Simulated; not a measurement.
GdOF: results and run times by method

The system is a periodic cell of composition GdOF. A relaxation of the atoms at the r²SCAN level (24 atoms, 2×2×2 k mesh) took 3.3 min, on 8 threads of an Arm Neoverse V1. Every run below took under five minutes.

Starting cell: 24 atoms, space group P1, edges of 7.722, 7.722 and 7.818 Å, angles of 60.4°, 60.4° and 60°, 13.82 Å³ per atom. Relaxation of the atoms, run with an electronic-structure code. Further output: populations. Settings: plane waves to 500 eV with PAW; a 2×2×2 k mesh; spin-polarised. r²SCAN took 3.3 min on 8 threads of an Arm Neoverse V1. Result: gap 4.78 eV, net moment 56.00 μB.

Starting cell: 24 atoms, space group P1, edges of 7.773, 7.773 and 7.894 Å, angles of 60.5°, 60.5° and 60°, 14.16 Å³ per atom. Relaxation of the atoms, run with an electronic-structure code. Further output: populations. Settings: plane waves to 420 eV with PAW; a 2×2×2 k mesh; spin-polarised. PBE took 74 s on 8 threads of an Arm Neoverse V1. Result: gap 3.31 eV, net moment 56.00 μB.

The r²SCAN run was launched with:
    dft run input.yaml --threads 8 --pin off --max-ram 14336MiB --backend cpu --events-out ev --progress --plain --runs-dir out

Each time is the wall time of a single run on a host shared with other jobs, which makes it rough. The program was a development build of December 2026, and later builds may differ in speed. Gaps are read on the k mesh, which can miss the band edges. Some runs may not have reached the lowest state. Results belong to these settings; their convergence is not shown here.
